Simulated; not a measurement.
# Timings for In16P15S: PBE, HSE06 and more

The system is a supercell of composition In16P15S with a charge of +1 per cell. A run at the HSE06 level (32 atoms, 1×1×1 shifted k mesh) finished in 40 s, on 8 threads of an Intel Xeon Platinum 8375C (Ice Lake), building on an earlier run. Every run below took under a minute.

Cell: 32 atoms, edges of 10.233 Å, angles of 109.5°, 25.78 Å³ per atom. Single points with forces, run with an electronic-structure code. Settings: a 1×1×1 shifted k mesh; no spin polarisation. Each run used 8 threads of an Intel Xeon Platinum 8375C (Ice Lake).
- PBE (plane waves to 550 eV with PAW (an earlier set)): 11 s; gap 1.93 eV, largest force 0.014 eV/Å
- r²SCAN (plane waves to 500 eV with PAW (an earlier set)): 6.1 s; gap 2.29 eV, largest force 0.031 eV/Å
- HSE06 (plane waves to 420 eV with PAW (an earlier set); started from an earlier run; also populations and analysis of states): 40 s; largest force 0.030 eV/Å

No ratio to PBE is drawn for r²SCAN or HSE06, since the runs differ in settings. At one k point in this cell, the results of HSE06 may be off.

The HSE06 run was launched with `dft run input.yaml --threads 8 --pin off --max-ram 18841MiB --backend cpu --events-out ev --progress --plain --runs-dir out`.

Times are wall-clock times, each measured once on a shared host, where other jobs can slow it. The program was a development build of December 2026, and later builds may differ in speed. Gaps lie between the cell's highest filled and lowest empty level on the k mesh. The 1×1×1 mesh is coarse, and a denser one would cost more. Results belong to these settings; their convergence is not shown here.
